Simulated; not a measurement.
# Li7H7: results and run times by method

Li7H7 has 14 atoms, and is taken here with a charge of +1 and with spin multiplicity 2. A run at the CCSD(T)/def2-TZVP level (140 basis functions) finished in 81 s, on 4 threads of an Intel Xeon at 2.5 GHz, building on an earlier run. Every run below took under five minutes.

Neighbour distances: Li–Li 2.47 to 3.19 Å, Li–H 1.71 to 1.93 Å, H–H 0.76 Å. No bond of normal length joins Li7H5 and H2, which come within 2.13 Å. Single points, run with an electronic-structure code. Settings: def2-TZVP (140 functions); unrestricted; no search from other starts; started from an earlier run. Each run used 4 threads of an Intel Xeon at 2.5 GHz.
- PBE-D4 (also forces): 4.2 s; energy −56.54028 hartree
- r²SCAN-D4: 6.0 s; energy −56.68484 hartree
- B3LYP-D4: 5.5 s; energy −56.81457 hartree
- PBE0-D4: 4.7 s; energy −56.58296 hartree
- ωB97M-V: 14 s; energy −56.62420 hartree
- CCSD(T) (no frozen orbitals): 81 s; energy −56.55872 hartree, correlation energy −0.44118 hartree

No ratio to PBE-D4 is drawn for the higher levels, since the runs differ in settings.

The CCSD(T) run was launched with `dft run in.yaml --threads 4 --pin off --events-out ev --progress --plain --max-ram 3916MiB`.

Each time is the wall time of a single run on a host shared with other jobs, which makes it rough. The times of the program are those of a development build of December 2026. The results hold for the settings shown, and need not be converged.
